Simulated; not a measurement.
# How long does CCSD(T) take for C4H3N3O2?

C4H3N3O2 (SMILES O=COc1cnncn1) has 12 atoms, and is taken here as neutral and with spin multiplicity 1. A run at the CCSD(T)/def2-SVP level (141 basis functions) took 39 s, on 4 threads of an Arm Neoverse V1. Every run below took under a minute.

Neighbour distances include: C–O 1.19 to 1.36 Å, N–N 1.32 Å, C–N 1.31 to 1.33 Å, C–C 1.41 Å. Single points, run with an electronic-structure code. Each run used 4 threads of an Arm Neoverse V1.

| Method | Basis | Energy (hartree) | Correlation energy (hartree) | Wall time | Notes |
| --- | --- | --- | --- | --- | --- |
| MP2 | def2-TZVPP (321 functions) | −468.07387 | −1.65369 | 11 s | 9 frozen orbitals |
| CCSD(T) | def2-SVP (141 functions) | −467.29242 | −1.41986 | 39 s | 9 frozen orbitals |

No ratio is drawn from the two times, since the runs differ in settings.

Another geometry was used too. Neighbour distances include: C–O 1.19 to 1.37 Å, N–N 1.30 Å, C–N 1.32 to 1.33 Å, C–C 1.41 Å. Single point, computed with an electronic-structure code. Settings: def2-SVP (141 functions); no search from other starts. r²SCAN-D4 took 2.1 s on 4 threads of an Arm Neoverse V1. Result: energy −468.28352 hartree.

The CCSD(T)/def2-SVP run was launched with `dft run input.yaml --threads 4 --pin off --max-ram 7830MiB --events-out events.jsonl --progress --plain --runs-dir runs`.

Each time is the wall time of a single run on a shared host, where other jobs can slow it. The program was a development build of December 2026, and later builds may differ in speed. Unless noted, its times include a search for a lower state from other starts. Results belong to these settings; their convergence is not shown here.
